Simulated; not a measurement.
# Timings for La4: PBE, CCSD(T) and more

La4 has 4 atoms, and is taken here as neutral and with spin multiplicity 1. A run at the CCSD(T)/def2-TZVP level (160 basis functions) finished in 2.5 min, on 4 threads of an AMD EPYC 7R43 (Zen 3), building on an earlier run. Every run below took under five minutes.

Neighbour distances: La–La 3.02 to 3.60 Å. Single points, run with an electronic-structure code. Settings: def2-TZVP (160 functions); no search from other starts; core potential; started from an earlier run. Hardware for each run: 4 threads of an AMD EPYC 7R43 (Zen 3).

| Method | Energy (hartree) | Correlation energy (hartree) | HOMO–LUMO gap (eV) | Dipole (D) | Wall time | Notes |
| --- | --- | --- | --- | --- | --- | --- |
| LDA | −125.90673 | – | 0.14 | – | 2.6 s |  |
| PBE-D4 | −126.23844 | – | 0.18 | 0.30 | 6.0 s | also forces |
| r²SCAN-D4 | −126.18115 | – | 0.36 | – | 11 s |  |
| PBE0-D4 | −126.12177 | – | 1.38 | – | 6.0 s |  |
| r²SCAN0-D4 | −126.05066 | – | 1.46 | – | 11 s |  |
| CCSD(T) | −125.33309 | −1.00585 | – | – | 2.5 min | no frozen orbitals |

No ratio to PBE-D4 is drawn for the higher levels, since the runs differ in settings. The T1 diagnostic reaches 0.054, so coupled cluster is less dependable here than usual.

The CCSD(T) run was launched with `dft run in.yaml --threads 4 --pin off --events-out ev --progress --plain --max-ram 3916MiB`.

Each time is the wall time of a single run on a shared host, where other jobs can slow it. The times of the program are those of a development build of December 2026. Results belong to these settings; their convergence is not shown here.
